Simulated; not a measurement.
# How long does HSE06 take for Ga16P16N?

The system is a supercell of composition Ga16P16N. A run at the HSE06 level (33 atoms, 1×1×1 shifted k mesh) needed 4.1 min, on 8 threads of an Arm Neoverse V2, building on an earlier run.

Cell: 33 atoms, edges of 9.442 Å, angles of 109.5°, 19.64 Å³ per atom. Single points with forces, computed with an electronic-structure code. Settings: a 1×1×1 shifted k mesh; spin-polarised; total moment held. Each run used 8 threads of an Arm Neoverse V2.

| Method | Basis | Gap (eV) | Largest force (eV/Å) | Net moment (μB) | Wall time | Notes |
| --- | --- | --- | --- | --- | --- | --- |
| LDA | PAW (an earlier set), 420 eV | 0.08 | 0.321 | 1.00 | 20 s |  |
| PBE | PAW (an earlier set), 550 eV | 0.29 | 0.027 | 1.00 | 38 s |  |
| r²SCAN | PAW (an earlier set), 500 eV | 0.58 | 0.084 | 1.00 | 36 s |  |
| HSE06 | PAW (an earlier set), 420 eV | 1.13 | 0.246 | 1.00 | 4.1 min | started from an earlier run; also populations, field gradients and analysis of states |

No ratio to PBE is drawn for r²SCAN or HSE06, since the runs differ in settings. From LDA to HSE06 the gap goes from 0.08 to 1.13 eV. At one k point in this cell, the results of HSE06 may be off.

The HSE06 run was launched with `dft run input.yaml --threads 8 --pin off --max-ram 19783MiB --backend cpu --events-out ev --progress --plain --runs-dir out`.

Each time is the wall time of a single run on a shared host, where other jobs can slow it. The times of the program are those of a development build of December 2026. With spin, its times can include a search for a lower state. Gaps lie between the cell's highest filled and lowest empty level on the k mesh. The 1×1×1 mesh is coarse, and a denser one would cost more. The results hold for the settings shown, and need not be converged.
